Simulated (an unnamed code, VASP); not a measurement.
# Timings for Rb2LiYF6: r²SCAN

The system is a crystal of composition Rb2LiYF6. A run at the r²SCAN level (10 atoms, 4×4×4 k mesh) took 8.8 min in VASP, with 1 MPI rank on an AMD EPYC 9R14 (Zen 4).

Cell: 10 atoms, space group Fm-3m, edges of 6.029 Å, angles of 60°, 15.50 Å³ per atom. Single point with forces and stress, computed with VASP 6.6.1. Settings: plane waves to 830 eV with PAW (F, Li_sv, Rb_sv, Y_sv); a 4×4×4 k mesh; no spin polarisation. r²SCAN took 8.8 min with 1 MPI rank on an AMD EPYC 9R14 (Zen 4). Result: gap 8.10 eV, pressure −0.1 GPa, largest force 0.040 eV/Å.

The time of r²SCAN includes a first step with PBE, which took 2.0 min.

Another cell: 10 atoms, space group Fm-3m, edges of 6.161 Å, angles of 60°, 16.54 Å³ per atom. Single point with forces, stress, Bader charges and fields on a grid, run with the unnamed code. Settings: plane waves to 420 eV with PAW; a 6×6×6 k mesh; no spin polarisation; LDA. Result: gap 6.53 eV, pressure −6.4 GPa, largest force 0.403 eV/Å.

Each step of the r²SCAN run was launched with `mpirun -np 1 vasp_std > vasp.out`.

Times are wall-clock times, each measured once on a host shared with other jobs, which makes it rough. Gaps are read on the k mesh, which can miss the band edges. The results hold for the settings shown, and need not be converged.
